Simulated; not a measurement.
# BSiSbH4 at 2 levels of theory: results, times and hardware

BSiSbH4 has 7 atoms, and is taken here as neutral and with spin multiplicity 1. A run at the r²SCAN-D4/def2-SVP level (78 basis functions) took 1.8 s, on 1 thread of an Arm Neoverse V2. Every run below took under ten seconds.

Neighbour distances: B–Sb 1.97 Å, B–Si 1.84 Å, Si–H 1.48 Å. No bond of normal length joins BSiSbH2, H and H, which come within 0.78 Å. Single points, run with an electronic-structure code. Hardware for each run: 1 thread of an Arm Neoverse V2.
- r²SCAN-D4 (def2-SVP, 78 functions; no search from other starts; core potential): 1.8 s; energy −556.80057 hartree
- HF (STO-3G, 45 functions): 0.46 s; energy −6563.45725 hartree

No ratio is drawn from the two times, since the runs differ in settings.

The r²SCAN-D4/def2-SVP run was launched with `dft run input.yaml --threads 1 --pin off --max-ram 2610MiB --events-out events.jsonl --progress --plain --runs-dir runs`.

Each time is the wall time of a single run on a shared host, where other jobs can slow it. The program was a development build of December 2026, and later builds may differ in speed. Unless noted, its times include a search for a lower state from other starts. The results hold for the settings shown, and need not be converged.
